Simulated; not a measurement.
# Timings for CH3NSSi: PBE, PBE0 and more

CH3NSSi has 7 atoms, and is taken here as neutral and with spin multiplicity 3, which need not be its ground state. A run at the PBE0-D4/def2-TZVP level (154 basis functions) finished in 37 s, on 4 threads of an Intel Xeon at 2.5 GHz.

Neighbour distances: C–S 1.58 Å, Si–N 1.73 Å, C–N 1.21 Å, Si–H 1.50 Å. Single points, run with an electronic-structure code. Settings: def2-TZVP (154 functions); unrestricted; no search from other starts. Hardware for each run: 4 threads of an Intel Xeon at 2.5 GHz.
- PBE-D4 (started from an earlier run): 12 s; energy −781.83898 hartree
- r²SCAN-D4 (started from an earlier run): 41 s; energy −782.16227 hartree
- PBE0-D4: 37 s; energy −781.89505 hartree

No ratio to PBE-D4 is drawn for r²SCAN-D4 or PBE0-D4, because of different settings or a start from an earlier run.

The PBE0-D4 run was launched with `dft run in.yaml --threads 4 --pin off --events-out ev --progress --plain --max-ram 3916MiB`.

Times are wall-clock times, each measured once on a host shared with other jobs, which makes it rough. The times of the program are those of a development build of December 2026. The results hold for the settings shown, and need not be converged.
